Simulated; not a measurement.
# The cost of calculations on Al6N6

Al6N6 has 12 atoms, and is taken here with a charge of −1 and with spin multiplicity 2. A run at the PBE0-D4/def2-TZVP level (408 basis functions) needed 1.7 min, on 4 threads of an Arm Neoverse V2. Every run below took under five minutes.

Neighbour distances: Al–Al 2.46 to 3.00 Å, Al–N 1.80 to 1.94 Å, N–N 1.65 Å. Single points, run with an electronic-structure code. Settings: def2-TZVP (408 functions); unrestricted; no search from other starts. Each run used 4 threads of an Arm Neoverse V2.

| Method | Energy (hartree) | Wall time | Notes |
| --- | --- | --- | --- |
| PBE-D4 | −1782.42184 | 29 s | started from an earlier run |
| B97M-V | −1783.13601 | 1.7 min | started from an earlier run |
| PBE0-D4 | −1782.50627 | 1.7 min |  |

No ratio to PBE-D4 is drawn for B97M-V or PBE0-D4, because of different settings or a start from an earlier run. The highest filled level lies above zero in at least one run, where the extra charge is then held only by the finite basis.

The PBE0-D4 run was launched with `dft run in.yaml --threads 4 --pin off --events-out ev --progress --plain --max-ram 6963MiB`.

Each time is the wall time of a single run on a shared host, where other jobs can slow it. The program was a development build of December 2026, and later builds may differ in speed. The results hold for the settings shown, and need not be converged.
